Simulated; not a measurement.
How long does CCSD(T) take for CH3CuF?

CH3CuF (SMILES CF.[Cu+]) has 6 atoms, and is taken here with a charge of +1 and with spin multiplicity 1. A run at the CCSD(T)/def2-TZVPPD level (195 basis functions) finished in 25 s, on 4 threads of an AMD EPYC 7R43 (Zen 3). Every run below took under a minute.

Neighbour distances: C–F 1.44 Å, C–H 1.09 Å. No bond of normal length joins Cu and CH3F, which come within 2.47 Å. Single points, computed with an electronic-structure code. Settings: def2-TZVPPD (195 functions). Hardware for each run: 4 threads of an AMD EPYC 7R43 (Zen 3).

Method     Energy (hartree)  Correlation energy (hartree)  HOMO–LUMO gap (eV)  Wall time  Notes
PBE-D4     −1779.63313       –                             –                   1.0 s
r²SCAN-D4  −1779.94418       –                             –                   2.0 s
B3LYP-D4   −1780.09522       –                             –                   1.5 s
PBE0-D4    −1779.65014       –                             5.53                1.4 s
ωB97M-V    −1779.90298       –                             –                   4.2 s
CCSD(T)    −1778.69251       −0.87358                      –                   25 s       11 frozen orbitals

At the same numerical settings on the same kind of machine, r²SCAN-D4 took about 2.0 times as long as PBE-D4, ωB97M-V about 4.2 times and CCSD(T) about 25 times.

The CCSD(T) run was launched with:
    dft run in.yaml --threads 4 --pin off --events-out ev --progress --plain --max-ram 9574MiB

Each time is the wall time of a single run on a shared host, where other jobs can slow it. The program was a development build of December 2026, and later builds may differ in speed. Unless noted, its times include a search for a lower state from other starts. Results belong to these settings; their convergence is not shown here.
